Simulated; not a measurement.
# The cost of calculations on C2H5BN

C2H5BN (SMILES B=C=C[NH3+]) has 9 atoms, and is taken here with a charge of +1 and with spin multiplicity 1. A run at the CCSD(T)/def2-TZVPP level (194 basis functions) took 44 s, on 2 threads of an Arm Neoverse V2. Every run below took under a minute.

Neighbour distances include: C–N 1.50 Å, C–C 1.30 Å, B–C 1.37 Å, N–H 1.02 to 1.03 Å. Single points, run with an electronic-structure code. Settings: def2-TZVPP (194 functions). Hardware for each run: 2 threads of an Arm Neoverse V2.

| Method | Energy (hartree) | Correlation energy (hartree) | HOMO–LUMO gap (eV) | Wall time | Notes |
| --- | --- | --- | --- | --- | --- |
| PBE-D4 | −158.30903 | – | – | 1.7 s |  |
| r²SCAN-D4 | −158.42084 | – | – | 3.5 s |  |
| B3LYP-D4 | −158.53758 | – | – | 2.7 s |  |
| PBE0-D4 | −158.32243 | – | 4.17 | 2.3 s |  |
| ωB97M-V | −158.44565 | – | – | 7.5 s |  |
| CCSD(T) | −158.16734 | −0.66351 | – | 44 s | 4 frozen orbitals |

With matching settings and hardware, r²SCAN-D4 took about 2.1 times as long as PBE-D4, ωB97M-V about 4.4 times and CCSD(T) about 26 times.

The CCSD(T) run was launched with `dft run in.yaml --threads 2 --pin off --events-out ev --progress --plain --max-ram 4352MiB`.

Each time is the wall time of a single run on a shared host, where other jobs can slow it. The times of the program are those of a development build of December 2026. Unless noted, its times include a search for a lower state from other starts. The results hold for the settings shown, and need not be converged.
